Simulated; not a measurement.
# HfH4 at 2 levels of theory: results, times and hardware

The system is a crystal of composition HfH4. A run at the r²SCAN level (5 atoms, 12×12×12 k mesh) finished in 8.0 s, on 1 thread of an Intel Xeon 6975P-C (Granite Rapids). Every run below took under a minute.

Starting cell: 5 atoms, space group I4/m, edges of 3.641 Å, angles of 100.1°, 100.1° and 130.6°, 6.66 Å³ per atom. Relaxation of cell and atoms, computed with an electronic-structure code. Settings: plane waves to 420 eV with PAW; a 12×12×12 k mesh; no spin polarisation. PBE took 24 s on 1 thread of an Intel Xeon 6975P-C (Granite Rapids). Result: relaxed volume 6.65 Å³/atom, no gap.

Another cell: 5 atoms, space group I4/m, edges of 3.630 Å, angles of 100.4°, 100.4° and 129.8°, 6.65 Å³ per atom. Single point with forces and stress, computed with an electronic-structure code. Settings: plane waves to 500 eV with PAW; a 12×12×12 k mesh; no spin polarisation. r²SCAN took 8.0 s on 1 thread of an Intel Xeon 6975P-C (Granite Rapids). Result: no gap, pressure −2.2 GPa, largest force 0.082 eV/Å.

The r²SCAN run was launched with `dft run input.yaml --threads 1 --pin off --max-ram 2560MiB --backend cpu --events-out ev --progress --plain --runs-dir out`.

Times are wall-clock times, each measured once on a host shared with other jobs, which makes it rough. The program was a development build of December 2026, and later builds may differ in speed. The results hold for the settings shown, and need not be converged.
